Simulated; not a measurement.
# Au3H4: results and run times by method

Au3H4 has 7 atoms, and is taken here with a charge of +1 and with spin multiplicity 1. A run at the PBE0-D4/def2-TZVP level (144 basis functions) finished in 1.9 s, on 4 threads of an Arm Neoverse V2, building on an earlier run.

Neighbour distances: Au–Au 2.66 Å, Au–H 1.59 to 1.84 Å. Single points, run with an electronic-structure code. Settings: def2-TZVP (144 functions); no search from other starts; core potential; started from an earlier run. Each one ran with 4 threads of an Arm Neoverse V2.
- PBE-D4: 1.4 s; energy −409.40830 hartree, HOMO–LUMO gap 0.58 eV
- r²SCAN-D4: 3.1 s; energy −409.45536 hartree, HOMO–LUMO gap 0.62 eV
- PBE0-D4: 1.9 s; energy −409.23873 hartree, HOMO–LUMO gap 1.43 eV

No ratio to PBE-D4 is drawn for r²SCAN-D4 or PBE0-D4, because of a start from an earlier run.

The PBE0-D4 run was launched with `dft run in.yaml --threads 4 --pin off --events-out ev --progress --plain --max-ram 3916MiB`.

Each time is the wall time of a single run on a host shared with other jobs, which makes it rough. The program was a development build of December 2026, and later builds may differ in speed. Results belong to these settings; their convergence is not shown here.
